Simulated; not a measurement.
# The cost of calculations on Rb2PtCl6

The system is a periodic cell of composition Rb2PtCl6. A relaxation of cell and atoms at the r²SCAN+rVV10 level (9 atoms, 6×6×6 k mesh) finished in 73 s, on 4 threads of an Arm Neoverse V1. Every run below took under five minutes.

Starting cell: 9 atoms, edges of 6.996 Å, angles of 119.9°, 119.9° and 90.1°, 26.93 Å³ per atom. Relaxation of cell and atoms, run with an electronic-structure code. Settings: plane waves to 500 eV with PAW; a 6×6×6 k mesh; no spin polarisation. r²SCAN+rVV10 took 73 s on 4 threads of an Arm Neoverse V1. Result: relaxed volume 26.32 Å³/atom, gap 2.03 eV.

Starting cell: 9 atoms, space group I4/mmm, edges of 7.034 Å, angles of 119.4°, 119.4° and 91°, 27.57 Å³ per atom. Relaxation of cell and atoms, computed with an electronic-structure code. Settings: plane waves to 420 eV with PAW; a 4×4×4 k mesh; no spin polarisation. PBEsol took 15 s on 4 threads of an Arm Neoverse V1. Result: relaxed volume 26.93 Å³/atom, gap 1.79 eV.

The r²SCAN+rVV10 run was launched with `dft run input.yaml --threads 4 --pin off --max-ram 4608MiB --backend cpu --events-out ev --progress --plain --runs-dir out`.

Each time is the wall time of a single run on a host shared with other jobs, which makes it rough. The program was a development build of December 2026, and later builds may differ in speed. Gaps are read on the k mesh, which can miss the band edges. Results belong to these settings; their convergence is not shown here.
